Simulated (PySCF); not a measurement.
# C2H7BCl: results and run times by method

C2H7BCl (SMILES C[BH2-]CCl) has 11 atoms, and is taken here with a charge of −1 and with spin multiplicity 1. An NMR calculation at the PBE0/pcSseg-1 level (110 basis functions) finished in 10 s in PySCF, on 1 thread of an Arm Neoverse V1. Every run below took under a minute.

Neighbour distances: C–Cl 1.84 Å, B–C 1.63 to 1.65 Å, C–H 1.10 to 1.11 Å, B–H 1.25 Å. NMR calculation with field gradients and fields on a grid, run with PySCF 2.14.0 (with in-house routines). Settings: pcSseg-1 (110 functions); density fitting. PBE0 took 10 s on 1 thread of an Arm Neoverse V1. Result: mean C shielding 150.8 ppm, mean H shielding 30.36 ppm, HOMO–LUMO gap 7.65 eV.

Neighbour distances: C–Cl 1.84 Å, B–C 1.63 to 1.65 Å, C–H 1.10 to 1.11 Å, B–H 1.25 Å. TDDFT calculation with polarisability, computed with PySCF 2.14.0 (with in-house routines). Settings: def2-SVPD (143 functions); density fitting; continuum solvent, chloroform. CAM-B3LYP (6 singlets) took 8.4 s on 1 thread of an Intel Xeon 6975P-C (Granite Rapids). Result: lowest singlet excitation 6.43 eV, HOMO–LUMO gap 9.56 eV.

Times are wall-clock times, each measured once on a host shared with other jobs, which makes it rough. The results hold for the settings shown, and need not be converged.
